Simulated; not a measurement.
# BSiHOF2 at 3 levels of theory: results, times and hardware

BSiHOF2 (SMILES FB(F)O[SiH]) has 6 atoms, and is taken here as neutral and with spin multiplicity 1. A run at the CCSD(T)/def2-SVP level (79 basis functions) needed 3.6 s, on 1 thread of an Intel Xeon 6975P-C (Granite Rapids). Every run below took under ten seconds.

Neighbour distances: Si–O 1.69 Å, B–F 1.33 Å, B–O 1.35 Å, Si–H 1.56 Å. Single points, run with an electronic-structure code. Hardware for each run: 1 thread of an Intel Xeon 6975P-C (Granite Rapids).
- MP2 (def2-TZVPP, 180 functions; 9 frozen orbitals): 3.3 s; energy −589.17271 hartree, correlation energy −0.91286 hartree
- CCSD(T) (def2-SVP, 79 functions; 9 frozen orbitals): 3.6 s; energy −588.52454 hartree, correlation energy −0.74193 hartree

No ratio is drawn from the two times, since the runs differ in settings.

Another geometry was used too. Neighbour distances: Si–O 1.64 Å, B–F 1.33 Å, B–O 1.29 Å, Si–H 1.48 Å. Single point, run with an electronic-structure code. Settings: def2-SVP (79 functions); no search from other starts. r²SCAN-D4 took 0.97 s on 1 thread of an Intel Xeon 6975P-C (Granite Rapids). Result: energy −589.51754 hartree, HOMO–LUMO gap 2.73 eV.

The CCSD(T)/def2-SVP run was launched with `dft run input.yaml --threads 1 --pin off --max-ram 2610MiB --events-out events.jsonl --progress --plain --runs-dir runs`.

Times are wall-clock times, each measured once on a host shared with other jobs, which makes it rough. The program was a development build of December 2026, and later builds may differ in speed. Unless noted, its times include a search for a lower state from other starts. The results hold for the settings shown, and need not be converged.
